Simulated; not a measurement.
# What PBE and HSE06 cost for Hf8NHO15

The system is a supercell of composition Hf8NHO15. A run at the HSE06 level (25 atoms, 1×1×1 shifted k mesh) needed 9.0 s, on one NVIDIA H100 GPU and 2 threads of an AMD EPYC 7R13 (Zen 3), building on an earlier run. Every run below took under ten seconds.

Cell: 25 atoms, edges of 7.471, 6.784 and 7.336 Å, angles of 63.8°, 65.7° and 61.7°, 11.36 Å³ per atom. Single points with forces, computed with an electronic-structure code. Settings: a 1×1×1 shifted k mesh; no spin polarisation. Hardware for each run: one NVIDIA H100 GPU and 2 threads of an AMD EPYC 7R13 (Zen 3).
- PBE (plane waves to 550 eV with PAW (an earlier set)): 2.4 s; gap 4.36 eV, largest force 0.016 eV/Å
- r²SCAN (plane waves to 500 eV with PAW (an earlier set)): 2.4 s; gap 4.81 eV, largest force 0.332 eV/Å
- HSE06 (plane waves to 420 eV with PAW (an earlier set); started from an earlier run; also populations and analysis of states): 9.0 s; gap 5.91 eV, largest force 0.379 eV/Å

No ratio to PBE is drawn for r²SCAN or HSE06, since the runs differ in settings.

Each time is the wall time of a single run on a host shared with other jobs, which makes it rough. Other jobs may have used the GPU too. The program was a development build of December 2026, and later builds may differ in speed. Gaps lie between the cell's highest filled and lowest empty level on the k mesh. The 1×1×1 mesh is coarse, and a denser one would cost more. Results belong to these settings; their convergence is not shown here.
